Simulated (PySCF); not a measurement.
# How long does PBE0 take for C8H11FO?

C8H11FO (SMILES O=C1CC2(CF)CCC1C2) has 21 atoms, and is taken here as neutral and with spin multiplicity 1. A run at the PBE0/def2-SVP level (195 basis functions) finished in 16 s in PySCF, on 1 thread of an AMD EPYC 7B13 (Zen 3). Every run below took under a minute.

Neighbour distances: C–F 1.37 Å, C–O 1.20 Å, C–C 1.51 to 1.54 Å, C–H 1.09 to 1.10 Å. NMR calculation, run with PySCF 2.14.0 (with in-house routines). Settings: pcSseg-1 (225 functions); density fitting; continuum solvent, cyclohexane. B97-2 took 39 s on 1 thread of an AMD EPYC 7B13 (Zen 3). Result: mean C shielding 117.0 ppm, mean H shielding 29.44 ppm, HOMO–LUMO gap 6.29 eV.

The geometry is the same as above. Single point, computed with PySCF 2.14.0 (with in-house routines). Settings: def2-SVP (195 functions); density fitting; continuum solvent, cyclohexane. PBE0 took 16 s on 1 thread of an AMD EPYC 7B13 (Zen 3). Result: energy −485.64355 hartree, HOMO–LUMO gap 6.65 eV, dipole 1.80 D.

Times are wall-clock times, each measured once on a shared host, where other jobs can slow it. The results hold for the settings shown, and need not be converged.
